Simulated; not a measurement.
# How long does CCSD(T) take for C4H3BF4?

C4H3BF4 (SMILES C=C(F)C(F)=CB(F)F) has 12 atoms, and is taken here as neutral and with spin multiplicity 1. A run at the CCSD(T)/def2-SVP level (141 basis functions) needed 47 s, on 4 threads of an Arm Neoverse V1.

Neighbour distances include: C–F 1.34 Å, B–F 1.32 to 1.33 Å, C–C 1.34 to 1.47 Å, B–C 1.54 Å. Single points, computed with an electronic-structure code. Each run used 4 threads of an Arm Neoverse V1.
- PBE0 (def2-SVPD, 216 functions; also forces): 6.6 s; energy −577.54248 hartree, HOMO–LUMO gap 5.41 eV, dipole 2.70 D
- MP2 (def2-TZVPP, 321 functions; 9 frozen orbitals): 10 s; energy −577.69747 hartree, correlation energy −1.69881 hartree
- CCSD(T) (def2-SVP, 141 functions; 9 frozen orbitals): 47 s; energy −576.69772 hartree, correlation energy −1.39908 hartree

No ratio to PBE0/def2-SVPD is drawn for MP2/def2-TZVPP or CCSD(T)/def2-SVP, since the runs differ in settings.

Another geometry was used too. Neighbour distances include: C–F 1.34 to 1.35 Å, B–F 1.31 to 1.32 Å, C–C 1.33 to 1.46 Å, B–C 1.55 Å. Single point, run with an electronic-structure code. Settings: def2-SVP (141 functions); no search from other starts. r²SCAN-D4 took 2.0 s on 4 threads of an Arm Neoverse V1. Result: energy −577.83055 hartree.

The CCSD(T)/def2-SVP run was launched with `dft run input.yaml --threads 4 --pin off --max-ram 7830MiB --events-out events.jsonl --progress --plain --runs-dir runs`.

Times are wall-clock times, each measured once on a host shared with other jobs, which makes it rough. The times of the program are those of a development build of December 2026. Unless noted, its times include a search for a lower state from other starts. Results belong to these settings; their convergence is not shown here.
